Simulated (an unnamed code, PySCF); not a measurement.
# CH10Ge2Si: results and run times by method

CH10Ge2Si (SMILES [CH3][GeH2][GeH2][SiH3]) has 14 atoms, and is taken here as neutral and with spin multiplicity 1. A run at the CCSD(T)/def2-SVP level (146 basis functions) finished in 28 s in the unnamed code, on 4 threads of an Arm Neoverse V2.

Neighbour distances include: Ge–Ge 2.44 Å, Ge–Si 2.39 Å, Ge–C 1.97 Å, Ge–H 1.55 Å. Single points, run with the unnamed code. Each one ran with 4 threads of an Arm Neoverse V2.

| Method | Basis | Energy (hartree) | Correlation energy (hartree) | Wall time | Notes |
| --- | --- | --- | --- | --- | --- |
| MP2 | def2-TZVPP (309 functions) | −4484.23000 | −0.83916 | 8.1 s | 24 frozen orbitals |
| CCSD(T) | def2-SVP (146 functions) | −4483.51407 | −0.79928 | 28 s | 24 frozen orbitals |

No ratio is drawn from the two times, since the runs differ in settings.

Another geometry was used too. Neighbour distances include: Ge–Ge 2.40 Å, Ge–Si 2.35 Å, Ge–C 1.97 Å, Ge–H 1.51 to 1.52 Å. TDDFT calculation with polarisability and fields on a grid, run with PySCF 2.14.0 (with in-house routines). Settings: def2-SVPD (200 functions); density fitting; PBE0 (6 singlets and 2 triplets). Result: lowest singlet excitation 6.77 eV, HOMO–LUMO gap 7.66 eV.

Another geometry was used too. Neighbour distances include: Ge–Ge 2.40 Å, Ge–Si 2.34 Å, Ge–C 1.97 Å, Ge–H 1.51 to 1.52 Å. Single point, computed with the unnamed code. Settings: def2-SVP (146 functions); no search from other starts. r²SCAN-D4 took 2.1 s on 4 threads of an Arm Neoverse V2. Result: energy −4486.91298 hartree.

The CCSD(T)/def2-SVP run was launched with `dft run input.yaml --threads 4 --pin off --max-ram 7830MiB --events-out events.jsonl --progress --plain --runs-dir runs`.

Times are wall-clock times, each measured once on a shared host, where other jobs can slow it. The unnamed code was a development build of December 2026, and later builds may differ in speed. Unless noted, its times include a search for a lower state from other starts. Results belong to these settings; their convergence is not shown here.
